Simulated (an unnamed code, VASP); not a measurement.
# How long does r²SCAN take for CsLiBr2?

The system is a crystal of composition CsLiBr2. A relaxation of cell and atoms at the r²SCAN+rVV10 level (8 atoms, 6×6×2 k mesh) finished in 2.2 h in VASP, with 1 MPI rank on an Intel Xeon.

Starting cell: 8 atoms, space group P6_3/mmc, edges of 4.298, 4.298 and 15.422 Å, angles of 90°, 90° and 120°, 30.83 Å³ per atom. Relaxation of cell and atoms, computed with VASP 6.6.1. Settings: plane waves to 830 eV with PAW (Br, Cs_sv, Li_sv); a 6×6×2 k mesh; no spin polarisation. r²SCAN+rVV10 took 2.2 h with 1 MPI rank on an Intel Xeon. Result: relaxed volume 31.12 Å³/atom, gap 4.38 eV.

The time of r²SCAN+rVV10 includes a first relaxation with PBE, which took 16 min.

Starting cell: 8 atoms, space group P1, edges of 4.230, 4.305 and 15.315 Å, angles of 91°, 89.5° and 120.2°, 30.12 Å³ per atom. Relaxation of cell and atoms, computed with the unnamed code. Further output: fields on a grid. Settings: plane waves to 420 eV with PAW; a 6×6×2 k mesh; no spin polarisation; PBEsol. Result: relaxed volume 30.80 Å³/atom, gap 3.81 eV.

Each step of the r²SCAN+rVV10 run was launched with `mpirun -np 1 vasp_std > vasp.out`.

Each time is the wall time of a single run on a host shared with other jobs, which makes it rough. The unnamed code was a development build of December 2026. Gaps are read on the k mesh, which can miss the band edges. The results hold for the settings shown, and need not be converged.
